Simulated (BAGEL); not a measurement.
# How long does B3LYP take for B2SiH4F2?

B2SiH4F2 (SMILES FBB(F)[SiH3]) has 9 atoms, and is taken here as neutral and with spin multiplicity 1. A run at the B3LYP/6-31G* level (82 basis functions) finished in 10 s in BAGEL, on 1 thread of an Intel Xeon Platinum 8581C (Emerald Rapids). Every run below took under a minute.

Neighbour distances include: B–Si 2.00 Å, B–F 1.33 Å, B–B 1.66 Å, Si–H 1.47 Å. Single points, computed with BAGEL 1.2.2. Settings: 6-31G* (82 functions); density fitting with qzvpp-jkfit. Each one ran with 1 thread of an Intel Xeon Platinum 8581C (Emerald Rapids).

| Method | Energy (hartree) | HOMO–LUMO gap (eV) | Dipole (D) | Wall time |
| --- | --- | --- | --- | --- |
| HF | −539.54372 | 12.51 | 0.54 | 1.5 s |
| B3LYP | −541.33573 | 5.18 | 0.40 | 10 s |
| PBE0 | −540.91764 | 5.56 | 0.39 | 10 s |

No ratio to HF is drawn for B3LYP or PBE0, because of a very short run.

The B3LYP run was launched with `BAGEL_NUM_THREADS=1 BAGEL job.json > job.out`.

Each time is the wall time of a single run on a shared host, where other jobs can slow it. Results belong to these settings; their convergence is not shown here.
